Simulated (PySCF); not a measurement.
# The cost of calculations on C4CeN4S4

C4CeN4S4 has 13 atoms, and is taken here as neutral and with spin multiplicity 1. A run at the r²SCAN level (214 basis functions) took 15 s in PySCF, on 4 threads of an AMD EPYC 9R45 (Zen 5), building on an earlier run. Every run below took under a minute.

Neighbour distances: Ce–N 2.21 Å, Ce–C 3.43 Å, C–S 1.58 Å, C–N 1.22 Å. Single points with forces, run with PySCF 2.14.0. Settings: Ce lcecp-2-SVP with ECP46, N def2-SVP, C def2-SVP, S def2-SVP (214 functions); density fitting; started from an earlier run. Hardware for each run: 4 threads of an AMD EPYC 9R45 (Zen 5).

| Method | Energy (hartree) | HOMO–LUMO gap (eV) | Wall time |
| --- | --- | --- | --- |
| BP86 | −2002.47286 | 2.93 | 11 s |
| M06-L | −2002.20368 | 3.28 | 15 s |
| r²SCAN | −2001.93113 | 3.27 | 15 s |
| HF | −1996.85335 | 10.11 | 7.4 s |

No ratio to BP86 is drawn for M06-L or r²SCAN, because of a start from an earlier run.

The r²SCAN run was launched with `OMP_NUM_THREADS=4 python run.py`.

Each time is the wall time of a single run on a shared host, where other jobs can slow it. The results hold for the settings shown, and need not be converged.
